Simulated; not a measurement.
How long does PBE0 take for Cu5H6?

Cu5H6 has 11 atoms, and is taken here with a charge of +1 and with spin multiplicity 3, which need not be its ground state. A run at the PBE0-D4/def2-TZVP level (261 basis functions) finished in 33 s, on 4 threads of an Intel Xeon Platinum 8488C (Sapphire Rapids). Every run below took under a minute.

Neighbour distances: Cu–Cu 2.33 to 2.87 Å, Cu–H 1.60 to 1.89 Å. Single points, computed with an electronic-structure code. Settings: def2-TZVP (261 functions); unrestricted; no search from other starts. Hardware for each run: 4 threads of an Intel Xeon Platinum 8488C (Sapphire Rapids).

Method   Energy (hartree)  Wall time  Notes
PBE-D4   −8204.82608       10 s       started from an earlier run
PBE0-D4  −8204.76084       33 s

No cost ratio is given, since the runs differ in settings.

The PBE0-D4 run was launched with:
    dft run in.yaml --threads 4 --pin off --events-out ev --progress --plain --max-ram 4787MiB

Times are wall-clock times, each measured once on a host shared with other jobs, which makes it rough. The program was a development build of December 2026, and later builds may differ in speed. The results hold for the settings shown, and need not be converged.
